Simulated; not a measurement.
# How long does CCSD(T) take for C2H3AlFN?

C2H3AlFN (SMILES N=[C]1[AlH][CH]1F) has 8 atoms, and is taken here as neutral and with spin multiplicity 1. A run at the CCSD(T)/def2-TZVPP level (208 basis functions) finished in 79 s, on 2 threads of an Intel Xeon Platinum 8375C (Ice Lake). Every run below took under five minutes.

Neighbour distances include: Al–C 1.93 to 1.97 Å, C–F 1.37 Å, C–N 1.26 Å, C–C 1.49 Å. Single points, computed with an electronic-structure code. Each one ran with 2 threads of an Intel Xeon Platinum 8375C (Ice Lake).

| Method | Basis | Energy (hartree) | Correlation energy (hartree) | HOMO–LUMO gap (eV) | Dipole (D) | Wall time | Notes |
| --- | --- | --- | --- | --- | --- | --- | --- |
| LDA | def2-TZVPP (208 functions) | −472.19848 | – | 2.25 | – | 1.4 s |  |
| revPBE-D4 | def2-TZVPP (208 functions) | −474.93550 | – | 2.42 | – | 2.5 s |  |
| B97M-V | def2-TZVPP (208 functions) | −474.93665 | – | 2.87 | – | 8.0 s |  |
| r²SCAN-D4 | def2-TZVPP (208 functions) | −474.89139 | – | 2.80 | 2.82 | 4.6 s | also forces |
| CAM-B3LYP-D4 | def2-TZVPP (208 functions) | −474.94915 | – | 6.57 | – | 4.8 s |  |
| HSE06-D4 | def2-TZVPP (208 functions) | −474.65363 | – | 3.56 | – | 4.1 s |  |
| PBE0-D4 | def2-TZVPP (208 functions) | −474.67054 | – | 4.32 | – | 3.4 s |  |
| PBE-QIDH | def2-TZVPP (208 functions) | −474.53521 | – | – | – | 6.5 s | 9 frozen orbitals |
| MP2 | def2-QZVPP (388 functions) | −474.18618 | −0.90539 | – | – | 32 s | 9 frozen orbitals |
| RPA@PBE | def2-TZVPP (208 functions) | −474.53728 | −1.33992 | – | – | 7.0 s | 9 frozen orbitals |
| CCSD(T) | def2-TZVPP (208 functions) | −474.16450 | −0.90101 | – | – | 79 s | 9 frozen orbitals |

On like hardware and at like settings, PBE-QIDH/def2-TZVPP took about 4.5 times as long as LDA/def2-TZVPP, RPA@PBE/def2-TZVPP about 4.8 times and CCSD(T)/def2-TZVPP about 54 times. No ratio to LDA/def2-TZVPP is drawn for r²SCAN-D4/def2-TZVPP or MP2/def2-QZVPP, since the runs differ in settings.

The CCSD(T)/def2-TZVPP run was launched with `dft run in.yaml --threads 2 --pin off --events-out ev --progress --plain --max-ram 4352MiB`.

Each time is the wall time of a single run on a host shared with other jobs, which makes it rough. The program was a development build of December 2026, and later builds may differ in speed. Unless noted, its times include a search for a lower state from other starts. The results hold for the settings shown, and need not be converged.
